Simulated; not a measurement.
# The cost of calculations on Li19

Li19 has 19 atoms, and is taken here with a charge of −1 and with spin multiplicity 1. A run at the RPA@PBE/def2-TZVPD level (323 basis functions) finished in 38 s, on 4 threads of an Arm Neoverse V1, building on an earlier run. Every run below took under five minutes.

Neighbour distances: Li–Li 2.60 to 3.20 Å. Single points, computed with an electronic-structure code. Settings: def2-TZVPD (323 functions); no search from other starts; started from an earlier run. Each one ran with 4 threads of an Arm Neoverse V1.

| Method | Energy (hartree) | Correlation energy (hartree) | HOMO–LUMO gap (eV) | Wall time | Notes |
| --- | --- | --- | --- | --- | --- |
| PBE | −142.61287 | – | 0.56 | 14 s | also forces |
| r²SCAN | −142.92091 | – | 0.65 | 22 s |  |
| CAM-B3LYP | −142.65565 | – | 2.39 | 26 s |  |
| PBE0 | −142.67734 | – | 1.28 | 23 s |  |
| ωB97M-V | −142.77479 | – | 3.12 | 61 s |  |
| MP2 | −142.52051 | −0.99764 | – | 23 s | no frozen orbitals |
| RPA@PBE | −143.41352 | −1.94585 | – | 38 s | no frozen orbitals |

No ratio to PBE is drawn for the higher levels, since the runs differ in settings.

The RPA@PBE run was launched with `dft run in.yaml --threads 4 --pin off --events-out ev --progress --plain --max-ram 4787MiB`.

Each time is the wall time of a single run on a shared host, where other jobs can slow it. The times of the program are those of a development build of December 2026. Results belong to these settings; their convergence is not shown here.
